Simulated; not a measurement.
# The cost of calculations on C3H4CuN

C3H4CuN has 9 atoms, and is taken here with a charge of −1 and with spin multiplicity 2. A run at the PBE0-D4/def2-TZVPD level (232 basis functions) needed 6.5 s, on 4 threads of an Arm Neoverse V2, building on an earlier run. Every run below took under ten seconds.

Neighbour distances: Cu–C 1.86 to 2.05 Å, C–N 1.17 Å, C–C 1.37 Å, C–H 1.10 Å. Single points, run with an electronic-structure code. Settings: def2-TZVPD (232 functions); unrestricted; no search from other starts; started from an earlier run. Each one ran with 4 threads of an Arm Neoverse V2.
- PBE-D4: 4.0 s; energy −1811.63860 hartree
- r²SCAN-D4: 8.5 s; energy −1811.98037 hartree
- PBE0-D4: 6.5 s; energy −1811.63274 hartree

No ratio to PBE-D4 is drawn for r²SCAN-D4 or PBE0-D4, because of a start from an earlier run. The highest filled level lies above zero in at least one run, where the extra charge is then held only by the finite basis.

The PBE0-D4 run was launched with `dft run in.yaml --threads 4 --pin off --events-out ev --progress --plain --max-ram 3916MiB`.

Times are wall-clock times, each measured once on a host shared with other jobs, which makes it rough. The program was a development build of December 2026, and later builds may differ in speed. The results hold for the settings shown, and need not be converged.
